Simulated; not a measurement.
Timings for CH2FSi2: MP2 and CCSD(T)

CH2FSi2 has 6 atoms, and is taken here as neutral and with spin multiplicity 2. A run at the CCSD(T)/def2-SVP level (74 basis functions) finished in 9.3 s, on 1 thread of an Arm Neoverse V1. Every run below took under a minute.

Neighbour distances: Si–Si 2.50 Å, Si–F 1.91 Å, Si–C 1.91 Å, C–H 1.10 Å. Single points, run with an electronic-structure code. Settings: unrestricted. Each run used 1 thread of an Arm Neoverse V1.

Method   Basis                       Energy (hartree)  Correlation energy (hartree)  Wall time  Notes
MP2      def2-TZVPP (174 functions)  −716.96570        −0.61211                      11 s       12 frozen orbitals
CCSD(T)  def2-SVP (74 functions)     −716.51231        −0.53231                      9.3 s      12 frozen orbitals

No cost ratio is given, since the runs differ in settings.

The CCSD(T)/def2-SVP run was launched with:
    dft run input.yaml --threads 1 --pin off --max-ram 2610MiB --events-out events.jsonl --progress --plain --runs-dir runs

Each time is the wall time of a single run on a shared host, where other jobs can slow it. The times of the program are those of a development build of December 2026. Unless noted, its times include a search for a lower state from other starts. Results belong to these settings; their convergence is not shown here.
